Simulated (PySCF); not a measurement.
The cost of calculations on C4H8F2O2

C4H8F2O2 (SMILES COCC(F)(F)OC) has 16 atoms, and is taken here as neutral and with spin multiplicity 1. An NMR calculation at the PBE0/pcSseg-1 level (176 basis functions) finished in 17 s in PySCF, on 1 thread of an Arm Neoverse V2.

Neighbour distances: C–F 1.35 to 1.37 Å, C–O 1.35 to 1.42 Å, C–C 1.52 Å, C–H 1.10 to 1.11 Å. NMR calculations, run with PySCF 2.14.0 (with in-house routines). Settings: pcSseg-1 (176 functions); density fitting. Each run used 1 thread of an Arm Neoverse V2.

Method  Mean C shielding (ppm)  Mean H shielding (ppm)  HOMO–LUMO gap (eV)  Wall time  Notes
B97-2   106.7                   27.92                   9.05                16 s
PBE0    106.8                   27.64                   9.54                17 s       continuum solvent, methanol

No cost ratio is given, since the runs differ in settings.

Times are wall-clock times, each measured once on a shared host, where other jobs can slow it. Results belong to these settings; their convergence is not shown here.
